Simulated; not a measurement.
# C2H7BCl3N: results and run times by method

C2H7BCl3N has 14 atoms, and is taken here as neutral and with spin multiplicity 3, which need not be its ground state. A run at the PBE0-D4/def2-TZVP level (277 basis functions) took 14 s, on one NVIDIA H100 GPU and 2 threads of an AMD EPYC 7R13 (Zen 3). Every run below took under a minute.

Neighbour distances include: B–Cl 1.84 to 1.85 Å, C–N 1.49 Å, B–N 1.66 Å, N–H 1.03 Å. Single points, run with an electronic-structure code. Settings: def2-TZVP (277 functions); unrestricted; no search from other starts. Each one ran with one NVIDIA H100 GPU and 2 threads of an AMD EPYC 7R13 (Zen 3).
- PBE-D4 (started from an earlier run): 13 s; energy −1539.86092 hartree
- r²SCAN-D4 (started from an earlier run): 12 s; energy −1540.43563 hartree
- PBE0-D4: 14 s; energy −1539.96891 hartree

No ratio to PBE-D4 is drawn for r²SCAN-D4 or PBE0-D4, because of different settings or a start from an earlier run.

The PBE0-D4 run was launched with `dft run in.yaml --threads 2 --pin off --events-out ev --progress --plain --max-ram 32768MiB --backend cuda --devices 0, --max-vram 18GiB`.

Each time is the wall time of a single run on a host shared with other jobs, which makes it rough. Other jobs may have used the GPU too. The program was a development build of December 2026, and later builds may differ in speed. Results belong to these settings; their convergence is not shown here.
